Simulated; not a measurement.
# How long does RPA@PBE take for C10H14F2MnO4?

C10H14F2MnO4 has 31 atoms, and is taken here with a charge of −1 and with spin multiplicity 3, which need not be its ground state. A run at the RPA@PBE/def2-SVP level (325 basis functions) took 7.5 s, on one NVIDIA H100 GPU and 2 threads of an AMD EPYC 7R13 (Zen 3), building on an earlier run.

Neighbour distances include: Mn–F 1.80 Å, Mn–O 1.93 to 1.96 Å, C–O 1.28 Å, C–C 1.41 to 1.52 Å. Single points, computed with an electronic-structure code. Settings: unrestricted; no search from other starts; started from an earlier run. Each one ran with one NVIDIA H100 GPU and 2 threads of an AMD EPYC 7R13 (Zen 3).

| Method | Basis | Energy (hartree) | Correlation energy (hartree) | Wall time | Notes |
| --- | --- | --- | --- | --- | --- |
| BLYP-D4 | def2-TZVP (625 functions) | −2041.59658 | – | 5.5 s | density fitting |
| PBE-D4 | def2-TZVP (625 functions) | −2040.49426 | – | 5.5 s | density fitting |
| r²SCAN-D4 | def2-TZVP (625 functions) | −2041.24107 | – | 8.5 s | density fitting |
| HF | def2-TZVP (625 functions) | −2035.44225 | – | 8.5 s | density fitting |
| PBE0-D4 | def2-TZVP (625 functions) | −2040.48849 | – | 8.5 s | density fitting |
| PBE-QIDH | def2-TZVP (625 functions) | −2040.13795 | – | 13 s | 21 frozen orbitals; density fitting |
| MP2 | def2-SVP (325 functions) | −2037.00041 | −2.74939 | 12 s | 21 frozen orbitals |
| RPA@PBE | def2-SVP (325 functions) | −2038.36030 | −4.48485 | 7.5 s | 21 frozen orbitals |

No ratio to PBE-D4/def2-TZVP is drawn for the higher levels, because of different settings or a start from an earlier run. The highest filled level lies above zero in at least one run, where the extra charge is then held only by the finite basis. ⟨S²⟩ of the unrestricted determinant reaches 2.36, against 2.00 for a pure spin state.

The RPA@PBE/def2-SVP run was launched with `dft run in.yaml --threads 2 --pin off --events-out ev --progress --plain --max-ram 22528MiB --backend cuda --devices 0, --max-vram 18GiB`.

Times are wall-clock times, each measured once on a host shared with other jobs, which makes it rough. Other jobs may have used the GPU too. The program was a development build of December 2026, and later builds may differ in speed. The results hold for the settings shown, and need not be converged.
